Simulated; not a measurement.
# BSiH3O2 at 3 levels of theory: results, times and hardware

BSiH3O2 (SMILES [BH2-]=[OH+].[O+]#[Si-]) has 7 atoms, and is taken here as neutral and with spin multiplicity 1. A geometry optimisation at the PBE0-D4/def2-TZVP level (148 basis functions) took 2.1 min, on 2 threads of an Intel Xeon 6975P-C (Granite Rapids).

Neighbour distances: Si–O 1.51 Å, B–O 1.32 Å, O–H 0.96 Å, B–H 1.17 to 1.18 Å. No bond of normal length joins BH3O and SiO, which come within 2.48 Å. Single points, computed with an electronic-structure code. Each one ran with 1 thread of an Arm Neoverse V1.

| Method | Basis | Energy (hartree) | Wall time | Notes |
| --- | --- | --- | --- | --- |
| r²SCAN-D4 | def2-SVP (75 functions) | −466.27256 | 1.7 s | no search from other starts |
| HF | STO-3G (27 functions) | −459.38683 | 0.14 s |  |

No cost ratio is given, since the runs differ in settings.

Neighbour distances at the start: Si–O 1.55 Å, B–O 1.37 Å, O–H 0.97 Å, B–H 1.22 Å. No bond of normal length joins BH3O and SiO, which come within 2.34 Å. Geometry optimisation, run with an electronic-structure code. Settings: def2-TZVP (148 functions). PBE0-D4 took 2.1 min on 2 threads of an Intel Xeon 6975P-C (Granite Rapids). Result: energy −466.44154 hartree, dipole 1.63 D.

The PBE0-D4/def2-TZVP run was launched with `dft run in.yaml --threads 2 --pin off --events-out ev --progress --plain --max-ram 4352MiB`.

Each time is the wall time of a single run on a host shared with other jobs, which makes it rough. The program was a development build of December 2026, and later builds may differ in speed. Unless noted, its times include a search for a lower state from other starts. Results belong to these settings; their convergence is not shown here.
